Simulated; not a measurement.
# Timings for CuSi3HF: HF and r²SCAN

CuSi3HF (SMILES F[Si+]([CuH-])[Si]#[Si]) has 6 atoms, and is taken here as neutral and with spin multiplicity 2. A run at the r²SCAN-D4/def2-SVP level (104 basis functions) needed 4.5 s, on 2 threads of an Intel Xeon Platinum 8375C (Ice Lake). Every run below took under a minute.

Neighbour distances: Cu–Si 2.28 Å, Si–Si 2.18 to 2.27 Å, Si–F 1.69 Å, Cu–H 1.56 Å. Single points, run with an electronic-structure code. Settings: unrestricted. Each run used 2 threads of an Intel Xeon Platinum 8375C (Ice Lake).
- r²SCAN-D4 (def2-SVP, 104 functions; no search from other starts): 4.5 s; energy −2608.62743 hartree
- HF (STO-3G, 51 functions): 53 s; energy −2575.76675 hartree

No cost ratio is given, since the runs differ in settings. ⟨S²⟩ of the unrestricted determinant reaches 3.58, against 0.75 for a pure spin state.

The r²SCAN-D4/def2-SVP run was launched with `dft run input.yaml --threads 2 --pin off --max-ram 4350MiB --events-out events.jsonl --progress --plain --runs-dir runs`.

Each time is the wall time of a single run on a host shared with other jobs, which makes it rough. The program was a development build of December 2026, and later builds may differ in speed. Unless noted, its times include a search for a lower state from other starts. Results belong to these settings; their convergence is not shown here.
